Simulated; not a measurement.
# The cost of calculations on NaAl32As32

The system is a supercell of composition NaAl32As32 with a charge of +1 per cell. A run at the HSE06 level (65 atoms, 1×1×1 shifted k mesh) needed 23 s, on one NVIDIA GB200 GPU and 8 threads of an Arm Neoverse V2.

Cell: 65 atoms, edges of 11.348 Å, angles of 90°, 22.48 Å³ per atom. Single point with forces, populations and analysis of states, run with an electronic-structure code. Settings: plane waves to 420 eV with PAW; a 1×1×1 shifted k mesh; no spin polarisation; symmetry off. HSE06 took 23 s on one NVIDIA GB200 GPU and 8 threads of an Arm Neoverse V2. Result: gap 2.73 eV, largest force 0.079 eV/Å.

Starting cell: 65 atoms, edges of 11.348 Å, angles of 90°, 22.48 Å³ per atom. Its atoms' positions may differ from those above. Relaxation of the atoms, run with an electronic-structure code. Further output: populations. Settings: plane waves to 420 eV with PAW; a 1×1×1 shifted k mesh; no spin polarisation; symmetry off. PBEsol took 3.8 s on one NVIDIA GB200 GPU and 8 threads of an Arm Neoverse V2. Result: gap 1.93 eV.

The HSE06 run was launched with `dft run in.yaml --threads 8 --pin off --max-ram 118750MiB --runs-dir r --events-out ev --progress --plain --backend cuda --devices 0, --max-vram 170GiB`.

Each time is the wall time of a single run on a host shared with other jobs, which makes it rough. Other jobs may have used the GPU too. The times of the program are those of a development build of December 2026. Gaps lie between the cell's highest filled and lowest empty level on the k mesh. The results hold for the settings shown, and need not be converged.
